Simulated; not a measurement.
The cost of calculations on C2H2Li

C2H2Li (SMILES [Li-]1[CH]=[CH]1) has 5 atoms, and is taken here with a charge of −1 and with spin multiplicity 1. A run at the r²SCAN-D4/def2-SVPD level (68 basis functions) needed 1.9 s, on 2 threads of an Intel Xeon at 2.5 GHz (Skylake/Cascade Lake). Every run below took under ten seconds.

Neighbour distances: C–C 1.37 Å, Li–C 1.90 Å, C–H 1.16 Å. Single points, computed with an electronic-structure code. Each run used 2 threads of an Intel Xeon at 2.5 GHz (Skylake/Cascade Lake).

Method     Basis                     Energy (hartree)  Wall time  Notes
r²SCAN-D4  def2-SVPD (68 functions)  −84.70959         1.9 s      no search from other starts
HF         STO-3G (17 functions)     −83.06384         0.31 s

No cost ratio is given, since the runs differ in settings.

The r²SCAN-D4/def2-SVPD run was launched with:
    dft run input.yaml --threads 2 --pin off --max-ram 4350MiB --events-out events.jsonl --progress --plain --runs-dir runs

Each time is the wall time of a single run on a shared host, where other jobs can slow it. The program was a development build of December 2026, and later builds may differ in speed. Unless noted, its times include a search for a lower state from other starts. Results belong to these settings; their convergence is not shown here.
